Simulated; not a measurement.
# What PBE and PBE0 cost for C3H7Cl2In

C3H7Cl2In has 13 atoms, and is taken here as neutral and with spin multiplicity 3, which need not be its ground state. A run at the PBE0-D4/def2-TZVP level (259 basis functions) finished in 25 s, on 2 threads of an AMD EPYC 7R13 (Zen 3). Every run below took under a minute.

Neighbour distances: In–Cl 2.36 Å, In–C 2.16 Å, C–C 1.53 Å, C–H 1.10 Å. Single points, run with an electronic-structure code. Settings: def2-TZVP (259 functions); unrestricted; no search from other starts; core potential. Each one ran with 2 threads of an AMD EPYC 7R13 (Zen 3).

| Method | Energy (hartree) | Wall time | Notes |
| --- | --- | --- | --- |
| PBE-D4 | −1228.56420 | 9.0 s | started from an earlier run |
| r²SCAN-D4 | −1229.03295 | 21 s | started from an earlier run |
| PBE0-D4 | −1228.64551 | 25 s |  |

No ratio to PBE-D4 is drawn for r²SCAN-D4 or PBE0-D4, because of different settings or a start from an earlier run.

The PBE0-D4 run was launched with `dft run in.yaml --threads 2 --pin off --events-out ev --progress --plain --max-ram 32768MiB --backend cpu`.

Times are wall-clock times, each measured once on a shared host, where other jobs can slow it. The program was a development build of December 2026, and later builds may differ in speed. Results belong to these settings; their convergence is not shown here.
